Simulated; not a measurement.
# C3H10O3Zr at 10 levels of theory: results, times and hardware

C3H10O3Zr has 17 atoms, and is taken here as neutral and with spin multiplicity 1. A run at the CCSD(T)/def2-SVP level (159 basis functions) took 54 s, on 8 threads of an Arm Neoverse V2. Every run below took under a minute.

Neighbour distances: Zr–O 1.92 Å, C–O 1.38 Å, Zr–H 1.87 Å, C–H 1.10 to 1.11 Å. Single points, run with an electronic-structure code. Settings: core potential. Hardware for each run: 8 threads of an Arm Neoverse V2.

| Method | Basis | Energy (hartree) | Dipole (D) | Wall time | Notes |
| --- | --- | --- | --- | --- | --- |
| LDA | def2-TZVPP | −390.50145 | 2.95 | 2.1 s | also forces |
| PBE-D4 | def2-TZVPP | −392.98064 | 2.89 | 3.0 s | also forces |
| B97M-V | def2-TZVPP | −393.31132 | 2.95 | 14 s | also forces |
| r²SCAN-D4 | def2-TZVPP | −393.20481 | 2.88 | 5.6 s | also forces |
| B3LYP-D4 | def2-TZVPP | −393.41699 | 2.85 | 6.2 s | also forces |
| PBE0-D4 | def2-TZVPP | −392.96732 | 2.81 | 6.0 s | also forces |
| ωB97M-V | def2-TZVPP | −393.13549 | 2.85 | 14 s | also forces |
| B2PLYP | def2-TZVPP | −393.02269 | – | 9.1 s |  |
| MP2 | def2-TZVPP | −392.44590 | – | 5.7 s |  |
| CCSD(T) | def2-SVP (159 functions) | −391.77130 | – | 54 s |  |

With matching settings and hardware, r²SCAN-D4/def2-TZVPP took about 1.9 times as long as PBE-D4/def2-TZVPP, and ωB97M-V/def2-TZVPP about 4.9 times. No ratio to PBE-D4/def2-TZVPP is drawn for B2PLYP/def2-TZVPP, MP2/def2-TZVPP or CCSD(T)/def2-SVP, since the runs differ in settings.

The CCSD(T)/def2-SVP run was launched with `dft run input.yaml --threads 8 --pin off --max-ram 18432MiB --backend cpu --events-out ev --progress --plain --runs-dir out`.

Times are wall-clock times, each measured once on a shared host, where other jobs can slow it. The times of the program are those of a development build of December 2026. Unless noted, its times include a search for a lower state from other starts. Results belong to these settings; their convergence is not shown here.
